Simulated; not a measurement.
What PBE and CCSD(T) cost for Sn2Te3

Sn2Te3 has 5 atoms, and is taken here as neutral and with spin multiplicity 1. A run at the CCSD(T)/def2-SVP level (130 basis functions) took 56 s, on 4 threads of an Arm Neoverse V2, building on an earlier run. Every run below took under a minute.

Neighbour distances: Te–Te 2.64 Å, Sn–Te 2.78 to 2.88 Å. Single points, run with an electronic-structure code. Settings: no search from other starts. Each run used 4 threads of an Arm Neoverse V2.

Method      Basis                      Energy (hartree)  Correlation energy (hartree)  HOMO–LUMO gap (eV)  Dipole (D)  Wall time  Notes
LDA         def2-TZVP (250 functions)  −1231.06658       –                             0.63                –           2.2 s      core potential; started from an earlier run
PBE-D4      def2-TZVP (250 functions)  −1232.86764       –                             0.65                3.69        5.0 s      core potential; started from an earlier run; also forces
r²SCAN-D4   def2-TZVP (250 functions)  −1233.33860       –                             0.74                –           9.0 s      core potential; started from an earlier run
HF          STO-3G (135 functions)     −31568.13465      –                             5.55                –           5.5 s
LC-ωPBE     def2-TZVP (250 functions)  −1232.95878       –                             5.32                –           7.0 s      core potential; started from an earlier run
PBE0-D4     def2-TZVP (250 functions)  −1232.91688       –                             1.75                –           9.0 s      core potential; started from an earlier run
r²SCAN0-D4  def2-TZVP (250 functions)  −1233.19014       –                             1.83                –           14 s       core potential; started from an earlier run
MP2         def2-TZVP (250 functions)  −1229.85960       −1.99823                      –                   –           11 s       20 frozen orbitals; core potential; started from an earlier run
CCSD(T)     def2-SVP (130 functions)   −1228.40659       −0.59210                      –                   –           56 s       20 frozen orbitals; core potential; started from an earlier run

No ratio to PBE-D4/def2-TZVP is drawn for the higher levels, since the runs differ in settings.

The CCSD(T)/def2-SVP run was launched with:
    dft run in.yaml --threads 4 --pin off --events-out ev --progress --plain --max-ram 4787MiB

Times are wall-clock times, each measured once on a shared host, where other jobs can slow it. The times of the program are those of a development build of December 2026. The results hold for the settings shown, and need not be converged.
